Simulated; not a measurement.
How long does r²SCAN take for CH6FKSi2?

CH6FKSi2 has 11 atoms, and is taken here as neutral and with spin multiplicity 1. A run at the r²SCAN-D4/def2-SVP level (118 basis functions) finished in 4.8 s, on 2 threads of an Arm Neoverse V1. Every run below took under ten seconds.

Neighbour distances include: K–Si 3.22 to 3.79 Å, Si–Si 2.29 Å, Si–F 1.64 Å, Si–C 1.90 Å. Single points, computed with an electronic-structure code. Each run used 2 threads of an Arm Neoverse V1.

Method     Basis                     Energy (hartree)  Wall time  Notes
r²SCAN-D4  def2-SVP (118 functions)  −1319.86503       4.8 s      no search from other starts
HF         STO-3G (47 functions)     −1303.10809       0.24 s

No cost ratio is given, since the runs differ in settings.

The r²SCAN-D4/def2-SVP run was launched with:
    dft run input.yaml --threads 2 --pin off --max-ram 4350MiB --events-out events.jsonl --progress --plain --runs-dir runs

Times are wall-clock times, each measured once on a shared host, where other jobs can slow it. The program was a development build of December 2026, and later builds may differ in speed. Unless noted, its times include a search for a lower state from other starts. The results hold for the settings shown, and need not be converged.
